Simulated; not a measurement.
# C2H3Cl3Ge at 3 levels of theory: results, times and hardware

C2H3Cl3Ge has 9 atoms, and is taken here as neutral and with spin multiplicity 3, which need not be its ground state. A run at the PBE0-D4/def2-TZVP level (239 basis functions) took 27 s, on 4 threads of an Intel Xeon at 2.5 GHz.

Neighbour distances: Ge–Cl 2.14 to 2.15 Å, Ge–C 1.92 Å, C–C 1.33 Å, C–H 1.09 to 1.10 Å. Single points, run with an electronic-structure code. Settings: def2-TZVP (239 functions); unrestricted; no search from other starts. Hardware for each run: 4 threads of an Intel Xeon at 2.5 GHz.
- PBE-D4 (started from an earlier run): 11 s; energy −3534.67843 hartree
- r²SCAN-D4 (started from an earlier run): 23 s; energy −3535.52016 hartree
- PBE0-D4: 27 s; energy −3534.85685 hartree

No ratio to PBE-D4 is drawn for r²SCAN-D4 or PBE0-D4, because of different settings or a start from an earlier run.

The PBE0-D4 run was launched with `dft run in.yaml --threads 4 --pin off --events-out ev --progress --plain --max-ram 4787MiB`.

Times are wall-clock times, each measured once on a shared host, where other jobs can slow it. The program was a development build of December 2026, and later builds may differ in speed. The results hold for the settings shown, and need not be converged.
